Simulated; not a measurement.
Sn21SbH30 at 3 levels of theory: results, times and hardware

Sn21SbH30 has 52 atoms, and is taken here with a charge of +1 and with spin multiplicity 1. A run at the PBE0-D4/def2-TZVP level (1280 basis functions) took 11 s, on one NVIDIA H100 GPU and 11 threads of an AMD EPYC 7R13 (Zen 3). Every run below took under a minute.

Neighbour distances: Sn–Sb 2.84 to 3.17 Å, Sn–Sn 2.81 to 2.85 Å, Sb–H 1.78 Å, Sn–H 1.74 to 1.75 Å. Single points, run with an electronic-structure code. Settings: def2-TZVP (1280 functions); no search from other starts; density fitting; core potential. Each run used one NVIDIA H100 GPU and 11 threads of an AMD EPYC 7R13 (Zen 3).

Method    Energy (hartree)  HOMO–LUMO gap (eV)  Wall time  Notes
PBE-D4    −4758.88041       0.70                7.0 s      started from an earlier run
BHLYP-D4  −4757.48322       3.28                11 s       started from an earlier run
PBE0-D4   −4759.12008       1.94                11 s

No ratio to PBE-D4 is drawn for BHLYP-D4 or PBE0-D4, because of different settings or a start from an earlier run.

The PBE0-D4 run was launched with:
    dft run in.yaml --threads 11 --pin off --events-out ev --progress --plain --max-ram 120832MiB --backend cuda --devices 0, --max-vram 75GiB

Each time is the wall time of a single run on a shared host, where other jobs can slow it. The program was a development build of December 2026, and later builds may differ in speed. The results hold for the settings shown, and need not be converged.
